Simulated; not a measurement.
# What r²SCAN and PBE0 cost for C2H5BF

C2H5BF (SMILES CC[B+]F) has 9 atoms, and is taken here with a charge of +1 and with spin multiplicity 3, which need not be its ground state. A run at the PBE0/def2-TZVPD level (196 basis functions) took 15 s, on 2 threads of an Intel Xeon at 2.7 GHz.

Neighbour distances: B–F 1.23 Å, C–C 1.55 Å, B–C 1.48 Å, C–H 1.09 to 1.11 Å. Single point, run with an electronic-structure code. Settings: def2-TZVPD (196 functions); unrestricted. PBE0 took 15 s on 2 threads of an Intel Xeon at 2.7 GHz. Result: energy −203.24523 hartree.

Another geometry was used too. Neighbour distances: B–F 1.23 Å, C–C 1.57 Å, B–C 1.48 Å, C–H 1.08 to 1.10 Å. Single point, run with an electronic-structure code. Settings: def2-SVP (81 functions); unrestricted; no search from other starts. r²SCAN-D4 took 2.4 s on 2 threads of an Intel Xeon at 2.7 GHz. Result: energy −203.12437 hartree.

The PBE0/def2-TZVPD run was launched with `dft run input.yaml --threads 2 --pin off --max-ram 4350MiB --events-out events.jsonl --progress --plain --runs-dir runs`.

Times are wall-clock times, each measured once on a shared host, where other jobs can slow it. The times of the program are those of a development build of December 2026. Unless noted, its times include a search for a lower state from other starts. The results hold for the settings shown, and need not be converged.
